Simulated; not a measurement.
# Timings for LuScAs2: PBE, HSE06 and more

The system is a crystal of composition LuScAs2. A run at the HSE06 level (4 atoms, 4×4×4 k mesh) finished in 16 s, on 4 threads of an AMD EPYC 9R45 (Zen 5). Every run below took under five minutes.

Cell: 4 atoms, space group R-3m, edges of 6.825 Å, angles of 33.6°, 21.68 Å³ per atom. Single points with forces and stress, computed with an electronic-structure code. Settings: no spin polarisation.

| Method | Basis | k mesh | Gap (eV) | Pressure (GPa) | Largest force (eV/Å) | Wall time | Hardware | Notes |
| --- | --- | --- | --- | --- | --- | --- | --- | --- |
| PBE | PAW, 420 eV | 8×8×8 | none | 0.6 | 0.064 | 13 s | 2 threads, Arm Neoverse V1 | also bands on a path |
| r²SCAN | PAW, 500 eV | 6×6×6 | none | −0.1 | 0.005 | 1.9 s | 4 threads, AMD EPYC 9R45 (Zen 5) |  |
| HSE06 | PAW, 420 eV | 4×4×4 | – | 0.5 | 0.144 | 16 s | 4 threads, AMD EPYC 9R45 (Zen 5) |  |

No ratio to PBE is drawn for r²SCAN or HSE06, since the runs differ in hardware and settings.

Starting cell: 4 atoms, space group R-3m, edges of 6.835 Å, angles of 33.7°, 21.85 Å³ per atom. Relaxation of cell and atoms, run with an electronic-structure code. Further output: fields on a grid. Settings: plane waves to 500 eV with PAW; an 8×8×8 k mesh; no spin polarisation. r²SCAN took 2.6 min on 2 threads of an Arm Neoverse V1. Result: relaxed volume 21.68 Å³/atom, no gap.

The HSE06 run was launched with `dft run input.yaml --threads 4 --pin off --max-ram 3686MiB --backend cpu --events-out ev --progress --plain --runs-dir out`.

Times are wall-clock times, each measured once on a host shared with other jobs, which makes it rough. The times of the program are those of a development build of December 2026. Results belong to these settings; their convergence is not shown here.
